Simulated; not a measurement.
# How long does PBE-QIDH take for C3H8N2?

C3H8N2 has 13 atoms, and is taken here with a charge of +1 and with spin multiplicity 2. A run at the PBE-QIDH/aug-cc-pVDZ level (187 basis functions) finished in 59 s, on 4 threads of an Intel Xeon Platinum 8375C (Ice Lake). Every run below took under five minutes.

Neighbour distances: C–N 1.27 to 1.44 Å, N–H 1.00 Å, C–H 1.09 to 1.10 Å. Single point with forces, computed with an electronic-structure code. Settings: aug-cc-pVDZ (187 functions); unrestricted. PBE-QIDH (5 frozen orbitals) took 59 s on 4 threads of an Intel Xeon Platinum 8375C (Ice Lake). Result: energy −227.98024 hartree.

Another geometry was used too. Neighbour distances: C–N 1.25 to 1.47 Å, N–H 0.99 Å, C–H 1.08 to 1.14 Å. The geometry need not be a minimum. Single point with forces, computed with an electronic-structure code. Settings: cc-pVDZ (110 functions); unrestricted. ωB97X took 13 s on 4 threads of an Intel Xeon Platinum 8375C (Ice Lake). Result: energy −228.24221 hartree.

The PBE-QIDH/aug-cc-pVDZ run was launched with `dft run in.yaml --threads 4 --pin off --events-out ev --progress --plain --max-ram 10444MiB`.

Times are wall-clock times, each measured once on a host shared with other jobs, which makes it rough. The times of the program are those of a development build of December 2026. Unless noted, its times include a search for a lower state from other starts. The results hold for the settings shown, and need not be converged.
